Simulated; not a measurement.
# What PBE and B3LYP cost for Sb2Te3

The system is a crystal of composition Sb2Te3. A run at the B3LYP level (5 atoms, 4×4×4 k mesh) finished in 3.1 min, on 2 threads of an Intel Xeon at 2.7 GHz. Every run below took under five minutes.

Cell: 5 atoms, space group R-3m, edges of 10.447 Å, angles of 23.6°, 31.97 Å³ per atom. Single points with forces and stress, computed with an electronic-structure code. Settings: no spin polarisation.
- LDA (all-electron LAPW; 8×8×8 mesh; also bands on a path): 1.8 min on 2 threads of an Arm Neoverse V1; gap 0.03 eV, pressure −1.2 GPa, largest force 0.216 eV/Å
- PBE (all-electron LAPW; 8×8×8 mesh; also bands on a path): 1.8 min on 2 threads of an Arm Neoverse V1; gap 0.03 eV, pressure 2.5 GPa, largest force 0.297 eV/Å
- r²SCAN (plane waves to 500 eV with PAW; 7×7×7 mesh; also bands on a path): 53 s on 2 threads of an Arm Neoverse V1; gap 0.19 eV, pressure 1.8 GPa, largest force 0.221 eV/Å
- B3LYP (plane waves to 420 eV with PAW; 4×4×4 mesh): 3.1 min on 2 threads of an Intel Xeon at 2.7 GHz; gap 0.67 eV, pressure 4.4 GPa, largest force 0.050 eV/Å

No ratio to PBE is drawn for r²SCAN or B3LYP, since the runs differ in hardware or settings.

The starting cell is the same as above. Relaxations of cell and atoms, computed with an electronic-structure code. Settings: a 7×7×7 k mesh; no spin polarisation. Hardware for each run: 2 threads of an Intel Xeon Platinum 8259CL (Cascade Lake).
- PBE (plane waves to 420 eV with PAW): 61 s; relaxed volume 34.07 Å³/atom, gap 0.19 eV
- r²SCAN (plane waves to 500 eV with PAW): 1.8 min; relaxed volume 34.06 Å³/atom, gap 0.48 eV

No ratio is drawn from the two times, since the runs differ in settings.

The B3LYP run was launched with `dft run input.yaml --threads 2 --pin off --max-ram 5632MiB --backend cpu --events-out ev --progress --plain --runs-dir out`.

Times are wall-clock times, each measured once on a host shared with other jobs, which makes it rough. The program was a development build of December 2026, and later builds may differ in speed. Gaps are read on the k mesh, which can miss the band edges. Results belong to these settings; their convergence is not shown here.
